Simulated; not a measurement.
# Ta2CrRu at 2 levels of theory: results, times and hardware

The system is a crystal of composition Ta2CrRu. A relaxation of cell and atoms at the r²SCAN level (4 atoms, 12×12×12 k mesh) needed 2.0 min, on 1 thread of an Arm Neoverse V1. Every run below took under five minutes.

Starting cell: 4 atoms, space group Fm-3m, edges of 4.434 Å, angles of 60°, 15.41 Å³ per atom. Relaxations of cell and atoms, run with an electronic-structure code. Settings: a 12×12×12 k mesh; no spin polarisation.

| Method | Basis | Relaxed volume (Å³/atom) | Gap (eV) | Wall time | Hardware |
| --- | --- | --- | --- | --- | --- |
| PBE | PAW, 420 eV | 15.39 | none | 17 s | 1 thread, AMD EPYC 9R14 (Zen 4) |
| r²SCAN | PAW, 500 eV | 15.16 | none | 2.0 min | 1 thread, Arm Neoverse V1 |

No ratio is drawn from the two times, since the runs differ in hardware and settings.

The r²SCAN run was launched with `dft run input.yaml --threads 1 --pin off --max-ram 2560MiB --backend cpu --events-out ev --progress --plain --runs-dir out`.

Times are wall-clock times, each measured once on a shared host, where other jobs can slow it. The times of the program are those of a development build of December 2026. Results belong to these settings; their convergence is not shown here.
